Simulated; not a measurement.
# The cost of calculations on C2HN2O

C2HN2O (SMILES [C-]#[N+][N+]#[C-].[OH-]) has 6 atoms, and is taken here with a charge of −1 and with spin multiplicity 1. A run at the CCSD(T)/pcseg-1 level (75 basis functions) took 8.1 s, on 1 thread of an Intel Xeon at 2.5 GHz (Skylake/Cascade Lake). Every run below took under a minute.

Neighbour distances: N–N 1.27 Å, C–N 1.17 Å, O–H 0.96 Å. No bond of normal length joins HO and C2N2, which come within 2.89 Å. Single points, computed with an electronic-structure code. Settings: pcseg-1 (75 functions). Each one ran with 1 thread of an Intel Xeon at 2.5 GHz (Skylake/Cascade Lake).

| Method | Energy (hartree) | Correlation energy (hartree) | Wall time | Notes |
| --- | --- | --- | --- | --- |
| PBE-D4 | −261.00735 | – | 6.0 s |  |
| SVWN5 | −259.17960 | – | 3.3 s |  |
| B97M-V | −261.22882 | – | 13 s |  |
| r²SCAN | −261.13685 | – | 6.9 s |  |
| HF | −259.78132 | – | 1.4 s |  |
| B3LYP-D4 | −261.29473 | – | 2.6 s |  |
| BHLYP | −261.11639 | – | 3.3 s |  |
| ωB97M-V | −261.19329 | – | 8.7 s |  |
| B2PLYP | −261.02917 | – | 7.2 s | 5 frozen orbitals |
| MP2 | −260.52079 | −0.73946 | 1.8 s | 5 frozen orbitals |
| RPA@PBE | −260.86206 | −1.15783 | 14 s | 5 frozen orbitals |
| CCSD(T) | −260.56787 | −0.78654 | 8.1 s | 5 frozen orbitals |

On like hardware and at like settings, MP2 took about 0.67 times as long as B3LYP-D4. A ratio under one can come from fewer iterations or a quieter host. No ratio to B3LYP-D4 is drawn for B2PLYP, RPA@PBE or CCSD(T), because of different settings or searches for a lower state. MP2 gives 94 % of the correlation energy of CCSD(T).

The CCSD(T) run was launched with `dft run job.yaml --threads 1 --pin off --max-ram 2610MiB --events-out events.jsonl --progress --plain --runs-dir runs`.

Times are wall-clock times, each measured once on a shared host, where other jobs can slow it. The program was a development build of December 2026, and later builds may differ in speed. Unless noted, its times include a search for a lower state from other starts. The results hold for the settings shown, and need not be converged.
